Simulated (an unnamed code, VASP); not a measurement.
The cost of calculations on MoReSi4

The system is a crystal of composition MoReSi4. A relaxation of cell and atoms at the r²SCAN level (6 atoms, 12×12×6 k mesh) needed 3.0 min in the unnamed code, on 1 thread of an Arm Neoverse V1.

Starting cell: 6 atoms, space group P4/mmm, edges of 3.206, 3.206 and 7.866 Å, angles of 90°, 13.48 Å³ per atom. Relaxation of cell and atoms, run with the unnamed code. Settings: plane waves to 500 eV with PAW; a 12×12×6 k mesh; no spin polarisation. r²SCAN took 3.0 min on 1 thread of an Arm Neoverse V1. Result: relaxed volume 13.18 Å³/atom, no gap.

Another cell: 6 atoms, space group P4/mmm, edges of 3.162, 3.162 and 7.758 Å, angles of 90°, 12.93 Å³ per atom. Single point with forces and stress, run with VASP 6.6.1. Settings: plane waves to 600 eV with PAW (Mo_sv, Re, Si); a 7×7×3 k mesh; no spin polarisation; LDA. Result: no gap, pressure 1.0 GPa, largest force 0.053 eV/Å.

The r²SCAN run was launched with:
    dft run input.yaml --threads 1 --pin off --max-ram 2560MiB --backend cpu --events-out ev --progress --plain --runs-dir out

Times are wall-clock times, each measured once on a host shared with other jobs, which makes it rough. The times of the unnamed code are those of a development build of December 2026. Results belong to these settings; their convergence is not shown here.
